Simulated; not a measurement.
# Timings for ZrSi4H12O4: PBE, PBE0 and more

ZrSi4H12O4 has 21 atoms, and is taken here as neutral and with spin multiplicity 3, which need not be its ground state. A run at the PBE0-D4/def2-TZVP level (384 basis functions) took 1.8 min, on 4 threads of an Arm Neoverse V2. Every run below took under five minutes.

Neighbour distances: Zr–O 1.94 Å, Si–O 1.66 Å, Si–H 1.49 Å. Single points, run with an electronic-structure code. Settings: def2-TZVP (384 functions); unrestricted; no search from other starts; core potential. Each run used 4 threads of an Arm Neoverse V2.
- PBE-D4 (started from an earlier run): 72 s; energy −1512.61011 hartree
- r²SCAN-D4 (started from an earlier run): 3.3 min; energy −1513.28709 hartree
- PBE0-D4: 1.8 min; energy −1512.66604 hartree

No ratio to PBE-D4 is drawn for r²SCAN-D4 or PBE0-D4, because of different settings or a start from an earlier run.

The PBE0-D4 run was launched with `dft run in.yaml --threads 4 --pin off --events-out ev --progress --plain --max-ram 6963MiB`.

Each time is the wall time of a single run on a shared host, where other jobs can slow it. The program was a development build of December 2026, and later builds may differ in speed. The results hold for the settings shown, and need not be converged.
